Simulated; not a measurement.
# The cost of calculations on WSBr4

WSBr4 has 6 atoms, and is taken here as neutral and with spin multiplicity 3, which need not be its ground state. A run at the PBE0-D4/def2-TZVP level (269 basis functions) needed 35 s, on 4 threads of an Arm Neoverse V1.

Neighbour distances: W–Br 2.48 Å, W–S 2.12 Å. Single points, run with an electronic-structure code. Settings: def2-TZVP (269 functions); unrestricted; no search from other starts; core potential. Hardware for each run: 4 threads of an Arm Neoverse V1.
- PBE-D4 (started from an earlier run): 15 s; energy −10760.47892 hartree
- r²SCAN-D4 (started from an earlier run): 43 s; energy −10762.08752 hartree
- PBE0-D4: 35 s; energy −10760.78747 hartree

No ratio to PBE-D4 is drawn for r²SCAN-D4 or PBE0-D4, because of different settings or a start from an earlier run.

The PBE0-D4 run was launched with `dft run in.yaml --threads 4 --pin off --events-out ev --progress --plain --max-ram 4787MiB`.

Each time is the wall time of a single run on a host shared with other jobs, which makes it rough. The program was a development build of December 2026, and later builds may differ in speed. The results hold for the settings shown, and need not be converged.
